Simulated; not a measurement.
# Timings for CH4CuGe: HF and r²SCAN

CH4CuGe (SMILES [CH3][Ge][CuH-]) has 7 atoms, and is taken here with a charge of −1 and with spin multiplicity 1. A run at the r²SCAN-D4/def2-SVPD level (124 basis functions) needed 3.0 s, on 2 threads of an Arm Neoverse V1. Every run below took under ten seconds.

Neighbour distances: Cu–Ge 2.65 Å, Ge–C 2.07 Å, Cu–H 1.58 Å, C–H 1.09 to 1.10 Å. Single points, computed with an electronic-structure code. Hardware for each run: 2 threads of an Arm Neoverse V1.
- r²SCAN-D4 (def2-SVPD, 124 functions; no search from other starts): 3.0 s; energy −3757.46070 hartree
- HF (STO-3G, 45 functions): 2.2 s; energy −3711.64016 hartree

No cost ratio is given, since the runs differ in settings.

The r²SCAN-D4/def2-SVPD run was launched with `dft run input.yaml --threads 2 --pin off --max-ram 4350MiB --events-out events.jsonl --progress --plain --runs-dir runs`.

Times are wall-clock times, each measured once on a shared host, where other jobs can slow it. The program was a development build of December 2026, and later builds may differ in speed. Unless noted, its times include a search for a lower state from other starts. The results hold for the settings shown, and need not be converged.
